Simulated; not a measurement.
What r²SCAN and HSE06 cost for NaBe32S32

The system is a supercell of composition NaBe32S32. A run at the HSE06 level (65 atoms, 1×1×1 shifted k mesh) took 5.7 min, on 7 threads of an Arm Neoverse V2. Every run below took under ten minutes.

Cell: 65 atoms, edges of 9.676 Å, angles of 90°, 13.94 Å³ per atom. Single points with forces, populations and analysis of states, computed with an electronic-structure code. Settings: a 1×1×1 shifted k mesh; spin-polarised; symmetry off. Each one ran with 7 threads of an Arm Neoverse V2.

Method  Basis        Gap (eV)  Largest force (eV/Å)  Net moment (μB)  Wall time
r²SCAN  PAW, 500 eV  0.16      0.102                 1.00             58 s
HSE06   PAW, 420 eV  –         0.081                 –                5.7 min

No cost ratio is given, since the runs differ in settings. At one k point in this cell, the results of HSE06 may be off.

The HSE06 run was launched with:
    dft run in.yaml --threads 7 --pin off --max-ram 13300MiB --runs-dir r --events-out ev --progress --plain

Each time is the wall time of a single run on a shared host, where other jobs can slow it. The program was a development build of December 2026, and later builds may differ in speed. With spin, its times can include a search for a lower state. Gaps lie between the cell's highest filled and lowest empty level on the k mesh. The results hold for the settings shown, and need not be converged.
